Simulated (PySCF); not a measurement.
# Timings for C2H7BS3Si: PBE0 and B3LYP

C2H7BS3Si (SMILES [SiH3]SC1CSBS1) has 14 atoms, and is taken here as neutral and with spin multiplicity 1. An NMR calculation at the B3LYP/pcSseg-1 level (182 basis functions) finished in 23 s in PySCF, on 1 thread of an Arm Neoverse V2. Every run below took under a minute.

Neighbour distances include: Si–S 2.16 Å, C–S 1.82 to 1.84 Å, B–S 1.78 to 1.79 Å, C–C 1.52 Å. NMR calculations, computed with PySCF 2.14.0 (with in-house routines). Settings: pcSseg-1 (182 functions); density fitting. Each run used 1 thread of an Arm Neoverse V2.

| Method | Mean C shielding (ppm) | Mean H shielding (ppm) | HOMO–LUMO gap (eV) | Wall time | Notes |
| --- | --- | --- | --- | --- | --- |
| B3LYP | 123.7 | 27.03 | 5.68 | 23 s |  |
| PBE0 | 131.2 | 26.70 | 6.07 | 24 s | continuum solvent, water |

No ratio is drawn from the two times, since the runs differ in settings.

Each time is the wall time of a single run on a host shared with other jobs, which makes it rough. Results belong to these settings; their convergence is not shown here.
